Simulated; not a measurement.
# CH2BNSe at 2 levels of theory: results, times and hardware

CH2BNSe has 6 atoms, and is taken here with a charge of +1 and with spin multiplicity 2. A run at the PBE0-D3(BJ)-ATM/def2-mTZVPP level (108 basis functions) needed 2.9 s, on 2 threads of an Intel Xeon 6975P-C (Granite Rapids). Every run below took under a minute.

Neighbour distances include: C–Se 1.95 Å, B–Se 2.00 Å, C–N 1.28 Å, B–N 1.45 Å. Single point with forces, computed with an electronic-structure code. Settings: def2-mTZVPP (108 functions); unrestricted. PBE0-D3(BJ)-ATM took 2.9 s on 2 threads of an Intel Xeon 6975P-C (Granite Rapids). Result: energy −2519.70474 hartree.

Another geometry was used too. Neighbour distances include: C–Se 2.05 Å, B–Se 2.10 Å, C–N 1.32 Å, B–N 1.42 Å. The geometry need not be a minimum. Single point, computed with an electronic-structure code. Settings: ANO-RCC-VTZP (161 functions); unrestricted. BHLYP took 57 s on 2 threads of an Intel Xeon 6975P-C (Granite Rapids). Result: energy −2548.42491 hartree.

The PBE0-D3(BJ)-ATM/def2-mTZVPP run was launched with `dft run in.yaml --threads 2 --pin off --events-out ev --progress --plain --max-ram 4352MiB`.

Times are wall-clock times, each measured once on a host shared with other jobs, which makes it rough. The times of the program are those of a development build of December 2026. Unless noted, its times include a search for a lower state from other starts. The results hold for the settings shown, and need not be converged.
